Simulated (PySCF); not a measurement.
# The cost of calculations on C6H14OP

C6H14OP (SMILES COC[P-]CC(C)C) has 22 atoms, and is taken here with a charge of −1 and with spin multiplicity 1. An NMR calculation at the PBE0/pcSseg-1 level (213 basis functions) needed 78 s in PySCF, on 1 thread of an Arm Neoverse N1. Every run below took under five minutes.

Neighbour distances: C–P 1.85 to 1.89 Å, C–O 1.38 to 1.45 Å, C–C 1.52 to 1.54 Å, C–H 1.10 to 1.12 Å. NMR calculations, run with PySCF 2.14.0 (with in-house routines). Settings: pcSseg-1 (213 functions); density fitting. Hardware for each run: 1 thread of an Arm Neoverse N1.

| Method | Mean C shielding (ppm) | Mean H shielding (ppm) | HOMO–LUMO gap (eV) | Wall time | Notes |
| --- | --- | --- | --- | --- | --- |
| KT3 | 133.2 | 29.40 | 2.38 | 94 s |  |
| PBE0 | 136.6 | 29.36 | 5.39 | 78 s | continuum solvent, tetrahydrofuran |

No cost ratio is given, since the runs differ in settings.

Each time is the wall time of a single run on a shared host, where other jobs can slow it. The results hold for the settings shown, and need not be converged.
